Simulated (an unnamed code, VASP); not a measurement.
# KCaI3 at 2 levels of theory: results, times and hardware

The system is a crystal of composition KCaI3. A relaxation of cell and atoms at the r²SCAN+rVV10 level (10 atoms, 4×4×4 k mesh) finished in 2.6 min in the unnamed code, on 4 threads of an Arm Neoverse V1.

Starting cell: 10 atoms, space group R3c, edges of 8.506 Å, angles of 58.8°, 42.29 Å³ per atom. Relaxation of cell and atoms, run with the unnamed code. Further output: fields on a grid. Settings: plane waves to 500 eV with PAW; a 4×4×4 k mesh; no spin polarisation. r²SCAN+rVV10 took 2.6 min on 4 threads of an Arm Neoverse V1. Result: relaxed volume 42.83 Å³/atom, gap 4.59 eV.

The cell is the same as at the start above. Single point with forces and stress, computed with VASP 6.6.1. Settings: plane waves to 500 eV with PAW (Ca_sv, I, K_sv); a 4×4×4 k mesh; no spin polarisation; PBEsol with 1 MPI rank on an AMD EPYC (Zen 5). Result: gap 4.01 eV, pressure 0.1 GPa.

The r²SCAN+rVV10 run was launched with `dft run input.yaml --threads 4 --pin off --max-ram 4608MiB --backend cpu --events-out ev --progress --plain --runs-dir out`.

Each time is the wall time of a single run on a shared host, where other jobs can slow it. The unnamed code was a development build of December 2026, and later builds may differ in speed. Gaps are read on the k mesh, which can miss the band edges. Results belong to these settings; their convergence is not shown here.
